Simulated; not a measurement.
# The cost of calculations on BSiH3SeS

BSiH3SeS (SMILES B1S[SiH2][Se]1) has 7 atoms, and is taken here as neutral and with spin multiplicity 1. A run at the CCSD(T)/def2-TZVPP level (205 basis functions) needed 2.0 min, on 2 threads of an Arm Neoverse V1.

Neighbour distances include: Si–Se 2.27 Å, B–Se 1.95 Å, Si–S 2.14 Å, B–S 1.81 Å. Single points, run with an electronic-structure code. Hardware for each run: 2 threads of an Arm Neoverse V1.

| Method | Basis | Energy (hartree) | Correlation energy (hartree) | HOMO–LUMO gap (eV) | Dipole (D) | Wall time | Notes |
| --- | --- | --- | --- | --- | --- | --- | --- |
| LDA | def2-TZVPP (205 functions) | −3109.77259 | – | 4.09 | – | 1.9 s |  |
| revPBE-D4 | def2-TZVPP (205 functions) | −3115.69860 | – | 4.20 | – | 3.4 s |  |
| B97M-V | def2-TZVPP (205 functions) | −3115.41572 | – | 4.76 | – | 13 s |  |
| r²SCAN-D4 | def2-TZVPP (205 functions) | −3115.93756 | – | 4.67 | 1.07 | 8.0 s | also forces |
| BHLYP-D4 | def2-TZVPP (205 functions) | −3115.99749 | – | 8.02 | – | 6.0 s |  |
| HSE06-D4 | def2-TZVPP (205 functions) | −3115.43114 | – | 5.32 | – | 7.0 s |  |
| PBE0-D4 | def2-TZVPP (205 functions) | −3115.44420 | – | 6.09 | – | 5.5 s |  |
| B2PLYP | def2-TZVPP (205 functions) | −3115.36097 | – | – | – | 10 s | 20 frozen orbitals |
| MP2 | def2-QZVPP (376 functions) | −3113.92553 | −0.99493 | – | – | 26 s | 20 frozen orbitals |
| RPA@PBE | def2-TZVPP (205 functions) | −3113.89457 | −1.09060 | – | – | 6.5 s | 20 frozen orbitals |
| CCSD(T) | def2-TZVPP (205 functions) | −3113.59042 | −0.72764 | – | – | 2.0 min | 20 frozen orbitals |

At the same numerical settings on the same kind of machine, B2PLYP/def2-TZVPP took about 5.4 times as long as LDA/def2-TZVPP, RPA@PBE/def2-TZVPP about 3.5 times and CCSD(T)/def2-TZVPP about 63 times. No ratio to LDA/def2-TZVPP is drawn for r²SCAN-D4/def2-TZVPP or MP2/def2-QZVPP, since the runs differ in settings.

The CCSD(T)/def2-TZVPP run was launched with `dft run in.yaml --threads 2 --pin off --events-out ev --progress --plain --max-ram 4352MiB`.

Each time is the wall time of a single run on a host shared with other jobs, which makes it rough. The program was a development build of December 2026, and later builds may differ in speed. Unless noted, its times include a search for a lower state from other starts. The results hold for the settings shown, and need not be converged.
